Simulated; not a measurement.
# The cost of calculations on CuInSe2

The system is a crystal of composition CuInSe2. A run at the HSE06 level (8 atoms, 4×4×4 k mesh) finished in 3.2 min, on 4 threads of an AMD EPYC 9R45 (Zen 5). Every run below took under five minutes.

Cell: 8 atoms, space group I-42d, edges of 7.135 Å, angles of 132°, 132° and 70.2°, 24.58 Å³ per atom. Single points with forces, stress and bands on a path, run with an electronic-structure code. Settings: no spin polarisation. Hardware for each run: 4 threads of an AMD EPYC 9R45 (Zen 5).

| Method | Basis | k mesh | Gap (eV) | Pressure (GPa) | Largest force (eV/Å) | Wall time |
| --- | --- | --- | --- | --- | --- | --- |
| PBE | PAW, 420 eV | 6×6×6 | 0.01 | 2.1 | 0.146 | 11 s |
| r²SCAN | PAW, 500 eV | 6×6×6 | 0.03 | 0.0 | 0.002 | 12 s |
| HSE06 | PAW, 420 eV | 4×4×4 | 0.75 | 0.4 | 0.308 | 3.2 min |
| PBE0 | PAW, 420 eV | 4×4×4 | 1.34 | 0.2 | 0.330 | 3.2 min |

No ratio to PBE is drawn for r²SCAN, HSE06 or PBE0, since the runs differ in settings.

Starting cell: 8 atoms, space group I-42d, edges of 7.219 Å, angles of 132°, 132° and 70.2°, 25.42 Å³ per atom. Relaxations of cell and atoms, computed with an electronic-structure code. Settings: a 6×6×6 k mesh; no spin polarisation. Each one ran with 4 threads of an AMD EPYC 9R45 (Zen 5).

| Method | Basis | Relaxed volume (Å³/atom) | Gap (eV) | Wall time |
| --- | --- | --- | --- | --- |
| LDA | PAW, 420 eV | 23.28 | none | 19 s |
| r²SCAN | PAW, 500 eV | 24.58 | 0.03 | 43 s |

No ratio is drawn from the two times, since the runs differ in settings.

The HSE06 run was launched with `dft run input.yaml --threads 4 --pin off --max-ram 7372MiB --backend cpu --events-out ev --progress --plain --runs-dir out`.

Each time is the wall time of a single run on a host shared with other jobs, which makes it rough. The times of the program are those of a development build of December 2026. Gaps are read on the k mesh, which can miss the band edges. The results hold for the settings shown, and need not be converged.
